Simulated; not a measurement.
# Zn2Se: results and run times by method

Zn2Se has 3 atoms, and is taken here with a charge of +1 and with spin multiplicity 4, which need not be its ground state. A run at the CCSD(T)/def2-TZVP level (144 basis functions) finished in 19 s, on 4 threads of an Arm Neoverse V1, building on an earlier run. Every run below took under a minute.

Neighbour distances: Zn–Se 2.54 Å. Single points, computed with an electronic-structure code. Settings: def2-TZVP (144 functions); unrestricted; no search from other starts; started from an earlier run. Each one ran with 4 threads of an Arm Neoverse V1.

| Method | Energy (hartree) | Correlation energy (hartree) | Wall time | Notes |
| --- | --- | --- | --- | --- |
| BLYP-D4 | −5960.28665 | – | 2.8 s |  |
| PBE-D4 | −5959.16782 | – | 2.4 s |  |
| B97M-V | −5958.89806 | – | 11 s |  |
| r²SCAN-D4 | −5960.01432 | – | 6.5 s |  |
| HF | −5955.24399 | – | 2.5 s |  |
| B3LYP-D4 | −5960.20218 | – | 4.3 s |  |
| PBE0-D4 | −5959.28171 | – | 4.2 s |  |
| ωB97X-V | −5959.48362 | – | 11 s |  |
| RPA@PBE | −5956.48739 | −1.33707 | 3.8 s | 27 frozen orbitals |
| CCSD(T) | −5956.21402 | −0.97003 | 19 s | 27 frozen orbitals |

No ratio to PBE-D4 is drawn for the higher levels, because of different settings or a start from an earlier run.

The CCSD(T) run was launched with `dft run in.yaml --threads 4 --pin off --events-out ev --progress --plain --max-ram 3916MiB`.

Times are wall-clock times, each measured once on a shared host, where other jobs can slow it. The program was a development build of December 2026, and later builds may differ in speed. The results hold for the settings shown, and need not be converged.
